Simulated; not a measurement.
# CH3F3GeSi at 2 levels of theory: results, times and hardware

CH3F3GeSi has 9 atoms, and is taken here as neutral and with spin multiplicity 3, which need not be its ground state. A run at the PBE0/def2-SVPD level (175 basis functions) finished in 7.2 s, on 2 threads of an Intel Xeon 6975P-C (Granite Rapids).

Neighbour distances include: Ge–C 2.05 Å, Si–F 1.61 to 1.63 Å, Si–C 1.83 Å, Ge–H 1.60 Å. Single point, computed with an electronic-structure code. Settings: def2-SVPD (175 functions); unrestricted. PBE0 took 7.2 s on 2 threads of an Intel Xeon 6975P-C (Granite Rapids). Result: energy −2704.73123 hartree.

Another geometry was used too. Neighbour distances include: Ge–C 2.06 Å, Si–F 1.59 to 1.60 Å, Si–C 1.86 Å, Ge–H 1.62 Å. Single point, computed with an electronic-structure code. Settings: def2-SVP (121 functions); unrestricted; no search from other starts. r²SCAN-D4 took 3.3 s on 2 threads of an Intel Xeon 6975P-C (Granite Rapids). Result: energy −2705.24183 hartree.

The PBE0/def2-SVPD run was launched with `dft run input.yaml --threads 2 --pin off --max-ram 4350MiB --events-out events.jsonl --progress --plain --runs-dir runs`.

Each time is the wall time of a single run on a host shared with other jobs, which makes it rough. The program was a development build of December 2026, and later builds may differ in speed. Unless noted, its times include a search for a lower state from other starts. The results hold for the settings shown, and need not be converged.
